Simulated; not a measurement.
The cost of calculations on TiAl32O48

The system is a supercell of composition TiAl32O48 with a charge of +1 per cell. A run at the r²SCAN level (81 atoms, 1×1×1 k mesh) finished in 8.5 s, on one NVIDIA H100 GPU and 4 threads of an AMD EPYC 7R13 (Zen 3).

Cell: 81 atoms, edges of 10.361 Å, angles of 55.3°, 8.65 Å³ per atom. Single points with forces, computed with an electronic-structure code. Settings: a 1×1×1 k mesh; spin-polarised; total moment held. Hardware for each run: one NVIDIA H100 GPU and 4 threads of an AMD EPYC 7R13 (Zen 3).

Method  Basis                         Gap (eV)  Largest force (eV/Å)  Net moment (μB)  Wall time  Notes
PBE     PAW (an earlier set), 420 eV  0.31      0.009                 1.00             12 s       started from an earlier run
r²SCAN  PAW (an earlier set), 500 eV  0.86      0.139                 1.00             8.5 s

No ratio is drawn from the two times, since the runs differ in settings.

Each time is the wall time of a single run on a host shared with other jobs, which makes it rough. Other jobs may have used the GPU too. The times of the program are those of a development build of December 2026. With spin, its times can include a search for a lower state. Gaps lie between the cell's highest filled and lowest empty level on the k mesh. The 1×1×1 mesh is coarse, and a denser one would cost more. Some runs may not have reached the lowest state. Results belong to these settings; their convergence is not shown here.
